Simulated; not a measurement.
# B5: results and run times by method

B5 has 5 atoms, and is taken here with a charge of −1 and with spin multiplicity 5, which need not be its ground state. A run at the CCSD(T)/def2-TZVPPD level (185 basis functions) took 2.2 min, on 4 threads of an AMD EPYC 9R45 (Zen 5), building on an earlier run.

Neighbour distances: B–B 1.55 to 1.83 Å. Single points, computed with an electronic-structure code. Settings: unrestricted; no search from other starts. Hardware for each run: 4 threads of an AMD EPYC 9R45 (Zen 5).

| Method | Basis | Energy (hartree) | Correlation energy (hartree) | Wall time | Notes |
| --- | --- | --- | --- | --- | --- |
| PBE-D4 | def2-TZVPD (185 functions) | −123.83732 | – | 1.1 s | started from an earlier run |
| revPBE-D4 | def2-TZVPD (185 functions) | −124.02217 | – | 1.1 s | started from an earlier run |
| r²SCAN-D4 | def2-TZVPD (185 functions) | −123.95979 | – | 1.7 s | started from an earlier run |
| HF | STO-3G (25 functions) | −121.32125 | – | 0.10 s |  |
| HSE06-D4 | def2-TZVPD (185 functions) | −123.84514 | – | 1.5 s | started from an earlier run |
| PBE0-D4 | def2-TZVPD (185 functions) | −123.85419 | – | 1.3 s | started from an earlier run |
| ωB97M-V | def2-TZVPD (185 functions) | −123.95341 | – | 6.5 s | started from an earlier run |
| PBE-QIDH | def2-TZVPD (185 functions) | −123.80900 | – | 1.9 s | 5 frozen orbitals; started from an earlier run |
| MP2 | def2-TZVPD (185 functions) | −123.60066 | −0.41384 | 0.95 s | 5 frozen orbitals; started from an earlier run |
| RPA@PBE | def2-TZVPD (185 functions) | −123.89830 | −0.75642 | 1.6 s | 5 frozen orbitals; started from an earlier run |
| CCSD(T) | def2-TZVPPD (185 functions) | −123.66547 | −0.47865 | 2.2 min | 5 frozen orbitals; started from an earlier run |

No ratio to PBE-D4/def2-TZVPD is drawn for the higher levels, because of different settings or a start from an earlier run. The highest filled level lies above zero in at least one run, where the extra charge is then held only by the finite basis. ⟨S²⟩ of the unrestricted determinant reaches 6.33, against 6.00 for a pure spin state.

The CCSD(T)/def2-TZVPPD run was launched with `dft run in.yaml --threads 4 --pin off --events-out ev --progress --plain --max-ram 3916MiB`.

Times are wall-clock times, each measured once on a shared host, where other jobs can slow it. The times of the program are those of a development build of December 2026. Results belong to these settings; their convergence is not shown here.
